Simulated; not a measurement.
# What PBEsol and HSE06 cost for Zr32GeO63

The system is a supercell of composition Zr32GeO63 with a charge of −1 per cell. A run at the HSE06 level (96 atoms, 1×1×1 shifted k mesh) finished in 68 s, on one NVIDIA GB200 GPU and 8 threads of an Arm Neoverse V2. Every run below took under five minutes.

Cell: 96 atoms, edges of 10.256, 10.423 and 10.590 Å, angles of 90°, 99.6° and 90°, 11.63 Å³ per atom. Single point with forces, populations and analysis of states, run with an electronic-structure code. Settings: plane waves to 420 eV with PAW; a 1×1×1 shifted k mesh; spin-polarised; symmetry off. HSE06 took 68 s on one NVIDIA GB200 GPU and 8 threads of an Arm Neoverse V2. Result: gap 1.42 eV, largest force 0.289 eV/Å, net moment 1.00 μB.

Starting cell: 96 atoms, edges of 10.256, 10.423 and 10.590 Å, angles of 90°, 99.6° and 90°, 11.63 Å³ per atom. Its atoms' positions may differ from those above. Relaxation of the atoms, run with an electronic-structure code. Further output: populations. Settings: plane waves to 420 eV with PAW; a 1×1×1 shifted k mesh; spin-polarised; symmetry off. PBEsol took 17 s on one NVIDIA GB200 GPU and 8 threads of an Arm Neoverse V2. Result: gap 0.45 eV, net moment 1.00 μB.

The HSE06 run was launched with `dft run in.yaml --threads 8 --pin off --max-ram 118750MiB --runs-dir r --events-out ev --progress --plain --backend cuda --devices 0, --max-vram 170GiB`.

Each time is the wall time of a single run on a shared host, where other jobs can slow it. Other jobs may have used the GPU too. The times of the program are those of a development build of December 2026. With spin, its times can include a search for a lower state. Gaps lie between the cell's highest filled and lowest empty level on the k mesh. Results belong to these settings; their convergence is not shown here.
